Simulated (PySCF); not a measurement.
# How long does CAM-B3LYP take for CH7Ge2NO?

CH7Ge2NO (SMILES O=C[N]([GeH3])[GeH3]) has 12 atoms, and is taken here as neutral and with spin multiplicity 1. A TDDFT calculation at the CAM-B3LYP/def2-SVPD level (195 basis functions) needed 42 s in PySCF, on 1 thread of an Arm Neoverse N1.

Neighbour distances include: Ge–N 1.83 to 1.88 Å, C–O 1.22 Å, C–N 1.33 Å, Ge–H 1.49 to 1.51 Å. TDDFT calculation with polarisability, run with PySCF 2.14.0 (with in-house routines). Settings: def2-SVPD (195 functions); density fitting. CAM-B3LYP (4 singlets; Tamm–Dancoff) took 42 s on 1 thread of an Arm Neoverse N1. Result: lowest singlet excitation 5.79 eV, HOMO–LUMO gap 9.80 eV.

The geometry is the same as above. NMR calculation, run with PySCF 2.14.0 (with in-house routines). Settings: pcSseg-1 (168 functions); density fitting; continuum solvent, benzene. KT2 took 25 s on 1 thread of an Arm Neoverse N1. Result: mean C shielding 24.2 ppm, mean H shielding 26.51 ppm, HOMO–LUMO gap 5.72 eV.

Each time is the wall time of a single run on a shared host, where other jobs can slow it. Results belong to these settings; their convergence is not shown here.
